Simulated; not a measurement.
# C4H4Cl2O2: results and run times by method

C4H4Cl2O2 (SMILES O=C(Cl)CCC(=O)Cl) has 12 atoms, and is taken here as neutral and with spin multiplicity 3, which need not be its ground state. A run at the PBE0/def2-SVPD level (212 basis functions) took 13 s, on 4 threads of an Arm Neoverse V2. Every run below took under a minute.

Neighbour distances: C–Cl 1.80 Å, C–O 1.19 Å, C–C 1.51 to 1.53 Å, C–H 1.10 Å. Single point, computed with an electronic-structure code. Settings: def2-SVPD (212 functions); unrestricted. PBE0 took 13 s on 4 threads of an Arm Neoverse V2. Result: energy −1224.40596 hartree.

Another geometry was used too. Neighbour distances: C–Cl 1.76 Å, C–O 1.18 Å, C–C 1.50 to 1.53 Å, C–H 1.09 Å. Single point, computed with an electronic-structure code. Settings: def2-SVP (140 functions); unrestricted; no search from other starts. r²SCAN-D4 took 6.3 s on 4 threads of an Arm Neoverse V2. Result: energy −1224.79642 hartree.

The PBE0/def2-SVPD run was launched with `dft run input.yaml --threads 4 --pin off --max-ram 7830MiB --events-out events.jsonl --progress --plain --runs-dir runs`.

Times are wall-clock times, each measured once on a host shared with other jobs, which makes it rough. The times of the program are those of a development build of December 2026. Unless noted, its times include a search for a lower state from other starts. The results hold for the settings shown, and need not be converged.
